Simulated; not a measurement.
# What PBE and HSE06 cost for MgAl16N16

The system is a supercell of composition MgAl16N16. A run at the HSE06 level (33 atoms, 1×1×1 shifted k mesh) needed 20 s, on 8 threads of an AMD EPYC (Zen 3), building on an earlier run.

Cell: 33 atoms, edges of 6.260, 6.260 and 10.035 Å, angles of 90°, 90° and 120°, 10.32 Å³ per atom. Single points with forces, run with an electronic-structure code. Settings: a 1×1×1 shifted k mesh; no spin polarisation. Hardware for each run: 8 threads of an AMD EPYC (Zen 3).

| Method | Basis | Gap (eV) | Largest force (eV/Å) | Wall time | Notes |
| --- | --- | --- | --- | --- | --- |
| LDA | PAW (an earlier set), 420 eV | 1.30 | 0.145 | 3.4 s |  |
| PBE | PAW (an earlier set), 550 eV | 1.34 | 0.030 | 4.4 s |  |
| r²SCAN | PAW (an earlier set), 500 eV | 1.57 | 0.187 | 6.2 s |  |
| HSE06 | PAW (an earlier set), 420 eV | 2.28 | 0.190 | 20 s | started from an earlier run; also populations and analysis of states |

No ratio to PBE is drawn for r²SCAN or HSE06, since the runs differ in settings. From LDA to HSE06 the gap goes from 1.30 to 2.28 eV.

The HSE06 run was launched with `dft run input.yaml --threads 8 --pin off --max-ram 19783MiB --backend cpu --events-out ev --progress --plain --runs-dir out`.

Each time is the wall time of a single run on a host shared with other jobs, which makes it rough. The times of the program are those of a development build of December 2026. Gaps lie between the cell's highest filled and lowest empty level on the k mesh. The 1×1×1 mesh is coarse, and a denser one would cost more. The results hold for the settings shown, and need not be converged.
